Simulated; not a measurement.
The cost of calculations on BSiH4O

BSiH4O has 7 atoms, and is taken here with a charge of +1 and with spin multiplicity 1. A run at the CCSD(T)/def2-TZVPP level (160 basis functions) needed 17 s, on 2 threads of an Arm Neoverse V2.

Neighbour distances include: Si–O 1.88 Å, B–Si 1.94 Å, Si–H 1.49 Å, O–H 0.97 Å. Single points, computed with an electronic-structure code. Settings: def2-TZVPP (160 functions). Hardware for each run: 2 threads of an Arm Neoverse V2.

Method     Energy (hartree)  Correlation energy (hartree)  HOMO–LUMO gap (eV)  Wall time  Notes
PBE-D4     −391.36608        –                             –                   1.8 s
r²SCAN-D4  −391.55205        –                             –                   2.6 s
B3LYP-D4   −391.67434        –                             –                   1.6 s
PBE0-D4    −391.39749        –                             3.26                1.6 s
ωB97M-V    −391.57462        –                             –                   6.0 s
CCSD(T)    −390.99648        −0.49237                      –                   17 s       7 frozen orbitals

At the same numerical settings on the same kind of machine, r²SCAN-D4 took about 1.4 times as long as PBE-D4, ωB97M-V about 3.3 times and CCSD(T) about 9.2 times.

The CCSD(T) run was launched with:
    dft run in.yaml --threads 2 --pin off --events-out ev --progress --plain --max-ram 4352MiB

Times are wall-clock times, each measured once on a host shared with other jobs, which makes it rough. The times of the program are those of a development build of December 2026. Unless noted, its times include a search for a lower state from other starts. The results hold for the settings shown, and need not be converged.
